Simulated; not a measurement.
# How long does B3LYP take for C2H9AlOSi?

C2H9AlOSi has 14 atoms, and is taken here as neutral and with spin multiplicity 1. A geometry optimisation at the B3LYP-D4/STO-3G level (42 basis functions) needed 44 s, on 1 thread of an AMD EPYC 9R45 (Zen 5).

Neighbour distances at the start include: Al–Si 2.89 Å, Si–O 1.71 Å, Al–O 1.83 Å, Si–C 1.93 Å. Geometry optimisations, computed with an electronic-structure code.

| Method | Basis | Energy (hartree) | Dipole (D) | Wall time | Hardware |
| --- | --- | --- | --- | --- | --- |
| LDA | def2-SVP (123 functions) | −685.03215 | 1.49 | 70 s | 2 threads, Arm Neoverse V1 |
| PBE-D4 | def2-SVP (123 functions) | −688.10285 | 1.59 | 11 s | 4 threads, AMD EPYC 9R45 (Zen 5) |
| B3LYP-D4 | STO-3G (42 functions) | −680.63246 | 0.40 | 44 s | 1 thread, AMD EPYC 9R45 (Zen 5) |

No ratio to PBE-D4/def2-SVP is drawn for B3LYP-D4/STO-3G, since the runs differ in hardware and settings.

The B3LYP-D4/STO-3G run was launched with `dft run input.yaml --threads 1 --pin off --max-ram 2048MiB --backend cpu --events-out ev --progress --plain --runs-dir out`.

Each time is the wall time of a single run on a host shared with other jobs, which makes it rough. The program was a development build of December 2026, and later builds may differ in speed. Unless noted, its times include a search for a lower state from other starts. Results belong to these settings; their convergence is not shown here.
